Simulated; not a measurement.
How long does r²SCAN take for InSiH3OF?

InSiH3OF (SMILES O[SiH](F)[InH]) has 7 atoms, and is taken here as neutral and with spin multiplicity 2. A run at the r²SCAN-D4/def2-SVP level (87 basis functions) finished in 1.6 s, on 2 threads of an Intel Xeon 6975P-C (Granite Rapids).

Neighbour distances include: In–Si 2.83 Å, Si–F 1.66 Å, Si–O 1.66 Å, In–H 2.13 Å. Single points, run with an electronic-structure code. Settings: unrestricted. Each run used 2 threads of an Intel Xeon 6975P-C (Granite Rapids).

Method     Basis                    Energy (hartree)  Wall time  Notes
r²SCAN-D4  def2-SVP (87 functions)  −656.25251        1.6 s      no search from other starts; core potential
HF         STO-3G (49 functions)    −6141.99073       0.63 s

No cost ratio is given, since the runs differ in settings.

The r²SCAN-D4/def2-SVP run was launched with:
    dft run input.yaml --threads 2 --pin off --max-ram 4350MiB --events-out events.jsonl --progress --plain --runs-dir runs

Times are wall-clock times, each measured once on a host shared with other jobs, which makes it rough. The program was a development build of December 2026, and later builds may differ in speed. Unless noted, its times include a search for a lower state from other starts. The results hold for the settings shown, and need not be converged.
